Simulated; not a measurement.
# The cost of calculations on C3H7N

C3H7N has 11 atoms, and is taken here with a charge of +1 and with spin multiplicity 2. A run at the MP2/def2-QZVPP level (438 basis functions) needed 50 s, on 4 threads of an Arm Neoverse V2.

Neighbour distances: C–N 1.43 Å, C–C 1.50 Å, N–H 1.01 Å, C–H 1.08 to 1.09 Å. Single points, computed with an electronic-structure code. Settings: unrestricted. Hardware for each run: 4 threads of an Arm Neoverse V2.

| Method | Basis | Energy (hartree) | Correlation energy (hartree) | Wall time | Notes |
| --- | --- | --- | --- | --- | --- |
| PBE-D4 | def2-TZVPP (222 functions) | −172.75826 | – | 2.9 s |  |
| r²SCAN-D4 | def2-TZVPP (222 functions) | −172.87614 | – | 6.0 s |  |
| B3LYP-D4 | def2-TZVPP (222 functions) | −172.98855 | – | 4.0 s |  |
| PBE0-D4 | def2-TZVPP (222 functions) | −172.77252 | – | 3.4 s |  |
| ωB97M-V | def2-TZVPP (222 functions) | −172.88083 | – | 13 s |  |
| B2PLYP | def2-TZVPP (222 functions) | −172.81111 | – | 5.5 s | 4 frozen orbitals |
| MP2 | def2-TZVPP (222 functions) | −172.52030 | −0.67009 | 7.0 s | 4 frozen orbitals |
| MP2 | def2-QZVPP (438 functions) | −172.57181 | −0.71379 | 50 s | 4 frozen orbitals |

No ratio to PBE-D4/def2-TZVPP is drawn for the higher levels, because of different settings or searches for a lower state.

The MP2/def2-QZVPP run was launched with `dft run in.yaml --threads 4 --pin off --events-out ev --progress --plain --max-ram 10444MiB`.

Each time is the wall time of a single run on a shared host, where other jobs can slow it. The program was a development build of December 2026, and later builds may differ in speed. Unless noted, its times include a search for a lower state from other starts. Results belong to these settings; their convergence is not shown here.
